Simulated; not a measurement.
# How long does CCSD(T) take for C3H6B2?

C3H6B2 (SMILES BC(B)=C=C) has 11 atoms, and is taken here as neutral and with spin multiplicity 1. A run at the CCSD(T)/def2-TZVPP level (239 basis functions) finished in 6.6 min, on 2 threads of an Arm Neoverse V2. Every run below took under ten minutes.

Neighbour distances: C–C 1.29 to 1.32 Å, B–C 1.54 Å, C–H 1.08 Å, B–H 1.20 Å. Single points, computed with an electronic-structure code. Hardware for each run: 2 threads of an Arm Neoverse V2.

| Method | Basis | Energy (hartree) | Correlation energy (hartree) | HOMO–LUMO gap (eV) | Dipole (D) | Wall time | Notes |
| --- | --- | --- | --- | --- | --- | --- | --- |
| LDA | def2-TZVPP (239 functions) | −165.89205 | – | 3.24 | – | 1.4 s |  |
| BLYP-D4 | def2-TZVPP (239 functions) | −167.52711 | – | 3.33 | – | 2.5 s |  |
| B97M-V | def2-TZVPP (239 functions) | −167.61800 | – | 3.86 | – | 11 s |  |
| r²SCAN-D4 | def2-TZVPP (239 functions) | −167.47852 | – | 3.78 | 1.90 | 5.5 s | also forces |
| CAM-B3LYP-D4 | def2-TZVPP (239 functions) | −167.48987 | – | 7.92 | – | 3.4 s |  |
| HSE06-D4 | def2-TZVPP (239 functions) | −167.35801 | – | 4.68 | – | 3.3 s |  |
| PBE0-D4 | def2-TZVPP (239 functions) | −167.36938 | – | 5.46 | – | 3.0 s |  |
| PBE-QIDH | def2-TZVPP (239 functions) | −167.33204 | – | – | – | 6.5 s | 5 frozen orbitals |
| MP2 | def2-QZVPP (465 functions) | −167.15259 | −0.70173 | – | – | 25 s | 5 frozen orbitals |
| RPA@PBE | def2-TZVPP (239 functions) | −167.54247 | −1.14575 | – | – | 6.5 s | 5 frozen orbitals |
| CCSD(T) | def2-TZVPP (239 functions) | −167.18143 | −0.73799 | – | – | 6.6 min | 5 frozen orbitals |

On like hardware and at like settings, PBE-QIDH/def2-TZVPP took about 4.7 times as long as LDA/def2-TZVPP, RPA@PBE/def2-TZVPP about 4.7 times and CCSD(T)/def2-TZVPP about 280 times. No ratio to LDA/def2-TZVPP is drawn for r²SCAN-D4/def2-TZVPP or MP2/def2-QZVPP, since the runs differ in settings.

The CCSD(T)/def2-TZVPP run was launched with `dft run in.yaml --threads 2 --pin off --events-out ev --progress --plain --max-ram 4352MiB`.

Each time is the wall time of a single run on a shared host, where other jobs can slow it. The times of the program are those of a development build of December 2026. Unless noted, its times include a search for a lower state from other starts. The results hold for the settings shown, and need not be converged.
